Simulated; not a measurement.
# GeSiH2F2: results and run times by method

GeSiH2F2 (SMILES F[Si](F)=[GeH2]) has 6 atoms, and is taken here as neutral and with spin multiplicity 1. A run at the CCSD(T)/def2-TZVP level (159 basis functions) finished in 33 s, on 2 threads of an Intel Xeon Platinum 8488C (Sapphire Rapids).

Neighbour distances: Ge–Si 2.30 Å, Si–F 1.61 Å, Ge–H 1.57 Å. Single points, computed with an electronic-structure code. Hardware for each run: 2 threads of an Intel Xeon Platinum 8488C (Sapphire Rapids).
- PBE0 (def2-TZVPD, 195 functions; also forces): 6.9 s; energy −2566.98926 hartree, HOMO–LUMO gap 4.22 eV, dipole 0.52 D
- CCSD(T) (def2-TZVP, 159 functions; 16 frozen orbitals): 33 s; energy −2565.41260 hartree, correlation energy −0.90538 hartree

No cost ratio is given, since the runs differ in settings.

Another geometry was used too. Neighbour distances: Ge–Si 2.30 Å, Si–F 1.60 Å, Ge–H 1.56 to 1.57 Å. Single point, run with an electronic-structure code. Settings: def2-SVP (88 functions); no search from other starts. r²SCAN-D4 took 1.1 s on 2 threads of an Intel Xeon Platinum 8488C (Sapphire Rapids). Result: energy −2566.81776 hartree, HOMO–LUMO gap 2.83 eV.

The CCSD(T)/def2-TZVP run was launched with `dft run input.yaml --threads 2 --pin off --max-ram 4350MiB --events-out events.jsonl --progress --plain --runs-dir runs`.

Times are wall-clock times, each measured once on a shared host, where other jobs can slow it. The times of the program are those of a development build of December 2026. Unless noted, its times include a search for a lower state from other starts. The results hold for the settings shown, and need not be converged.
